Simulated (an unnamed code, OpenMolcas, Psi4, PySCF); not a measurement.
SF4: results and run times by method

SF4 has 5 atoms, and is taken here with a charge of +1 and with spin multiplicity 2. A run at the CCSD(T)/def2-SVP level (74 basis functions) needed 11 s in the unnamed code, on 1 thread of an Arm Neoverse V1.

Neighbour distances: S–F 1.54 to 1.60 Å. Single points, computed with the unnamed code. Settings: def2-SVP (74 functions); unrestricted. Each run used 1 thread of an Arm Neoverse V1.

Method   Energy (hartree)  Correlation energy (hartree)  Wall time  Notes
PBE      −796.08491        –                             2.7 s
SVWN5    −792.75453        –                             1.3 s
r²SCAN   −796.41476        –                             6.9 s
HF       −794.26730        –                             1.1 s
B3LYP    −796.60174        –                             3.9 s
PBE0-D4  −796.08409        –                             3.9 s
ωB97M-V  −796.47440        –                             18 s
B2PLYP   −796.15925        –                             5.4 s      9 frozen orbitals
MP2      −795.15794        −0.89064                      1.5 s      9 frozen orbitals
RPA@PBE  −795.51071        −1.32475                      5.1 s      9 frozen orbitals
CCSD(T)  −795.19087        −0.92357                      11 s       9 frozen orbitals

No ratio to PBE is drawn for the higher levels, because of different settings or searches for a lower state. MP2 gives 96 % of the correlation energy of CCSD(T).

Another geometry was used too. Neighbour distances: S–F 1.55 to 1.65 Å. Single points, run with Psi4 1.11. Settings: 6-311+G** (118 functions); unrestricted.

Method      Energy (hartree)  Correlation energy (hartree)  Notes
PBE         −796.62067        –                             also forces
M06-L       −797.07455        –                             also forces
HF          −794.80587        –                             also forces
PBE0        −796.61047        –                             also forces
DSD-PBEP86  −796.19695        –                             9 frozen orbitals; density fitting for correlation
MP2         −795.76948        −0.96361                      9 frozen orbitals
MP3         −795.75665        −0.95078                      9 frozen orbitals

The geometry is the same as just above. Single points, computed with PySCF 2.14.0. Settings: 6-311+G** (118 functions); unrestricted.

Method  Energy (hartree)  Notes
PBE     −796.62067
r²SCAN  −796.95700
PBE0    −796.61047
B2PLYP  −796.72040        9 frozen orbitals

The geometry is the same as just above. Single points, run with OpenMolcas 26.06. Settings: 6-311+G** (118 functions); unrestricted. Each one ran with 1 thread of an Arm Neoverse V1.

Method  Energy (hartree)
PBE     −796.62067
r²SCAN  −796.95699
HF      −794.80587
B3LYP   −797.13940

The CCSD(T)/def2-SVP run was launched with:
    dft run molecule.yaml --threads 1 --pin off --max-ram 3480MiB --events-out events.jsonl --progress --plain --runs-dir runs

Each time is the wall time of a single run on a host shared with other jobs, which makes it rough. The times of the unnamed code are those of a development build of December 2026. Unless noted, its times include a search for a lower state from other starts. Results belong to these settings; their convergence is not shown here.
